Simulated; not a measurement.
# Timings for C5H9AlO: HF and r²SCAN

C5H9AlO (SMILES C#C[CH2][Al]([CH3])[O]C) has 16 atoms, and is taken here as neutral and with spin multiplicity 1. A run at the r²SCAN-D4/def2-SVP level (147 basis functions) took 6.3 s, on 2 threads of an Intel Xeon at 2.5 GHz (Skylake/Cascade Lake). Every run below took under ten seconds.

Neighbour distances include: Al–O 1.65 Å, Al–C 1.99 to 2.03 Å, C–O 1.40 Å, C–C 1.20 to 1.44 Å. Single points, computed with an electronic-structure code. Each one ran with 2 threads of an Intel Xeon at 2.5 GHz (Skylake/Cascade Lake).

| Method | Basis | Energy (hartree) | HOMO–LUMO gap (eV) | Wall time | Notes |
| --- | --- | --- | --- | --- | --- |
| r²SCAN-D4 | def2-SVP (147 functions) | −513.11415 | 5.09 | 6.3 s | no search from other starts |
| HF | STO-3G (48 functions) | −505.09480 | – | 0.98 s |  |

No ratio is drawn from the two times, since the runs differ in settings.

The r²SCAN-D4/def2-SVP run was launched with `dft run input.yaml --threads 2 --pin off --max-ram 5220MiB --events-out events.jsonl --progress --plain --runs-dir runs`.

Each time is the wall time of a single run on a shared host, where other jobs can slow it. The times of the program are those of a development build of December 2026. Unless noted, its times include a search for a lower state from other starts. The results hold for the settings shown, and need not be converged.
